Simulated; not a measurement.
# Timings for C4H7ClO: PBE, CCSD(T) and more

C4H7ClO (SMILES C=C(Cl)C(C)O) has 13 atoms, and is taken here as neutral and with spin multiplicity 1. A run at the CCSD(T)/def2-TZVPP level (295 basis functions) finished in 21 s, on one NVIDIA H100 GPU and 2 threads of an AMD EPYC 7R13 (Zen 3).

Neighbour distances include: C–Cl 1.73 Å, C–O 1.41 Å, C–C 1.32 to 1.52 Å, O–H 0.96 Å. Single points, computed with an electronic-structure code. Each one ran with one NVIDIA H100 GPU and 2 threads of an AMD EPYC 7R13 (Zen 3).

| Method | Basis | Energy (hartree) | Correlation energy (hartree) | HOMO–LUMO gap (eV) | Dipole (D) | Wall time | Notes |
| --- | --- | --- | --- | --- | --- | --- | --- |
| PBE-D4 | def2-TZVPP (295 functions) | −691.67462 | – | 5.13 | 1.96 | 12 s | also forces |
| r²SCAN-D4 | def2-TZVPP (295 functions) | −691.98373 | – | 5.57 | 2.04 | 8.5 s | also forces |
| B3LYP-D4 | def2-TZVPP (295 functions) | −692.18220 | – | 6.83 | 1.97 | 13 s | also forces |
| PBE0-D4 | def2-TZVPP (295 functions) | −691.73065 | – | 7.29 | – | 14 s |  |
| ωB97X-V | def2-TZVPP (295 functions) | −692.00773 | – | 11.82 | – | 13 s |  |
| B2PLYP | def2-TZVPP (295 functions) | −691.81963 | – | – | – | 14 s | 10 frozen orbitals |
| MP2 | def2-QZVPP (565 functions) | −691.19126 | −1.18147 | – | – | 13 s | 10 frozen orbitals |
| CCSD(T) | def2-TZVPP (295 functions) | −691.18446 | −1.19786 | – | – | 21 s | 10 frozen orbitals |

No ratio to PBE-D4/def2-TZVPP is drawn for the higher levels, because of different settings or a GPU on a shared host.

The CCSD(T)/def2-TZVPP run was launched with `dft run in.yaml --threads 2 --pin off --events-out ev --progress --plain --max-ram 32768MiB --backend cuda --devices 0, --max-vram 18GiB`.

Times are wall-clock times, each measured once on a shared host, where other jobs can slow it. Other jobs may have used the GPU too. The times of the program are those of a development build of December 2026. Unless noted, its times include a search for a lower state from other starts. The results hold for the settings shown, and need not be converged.
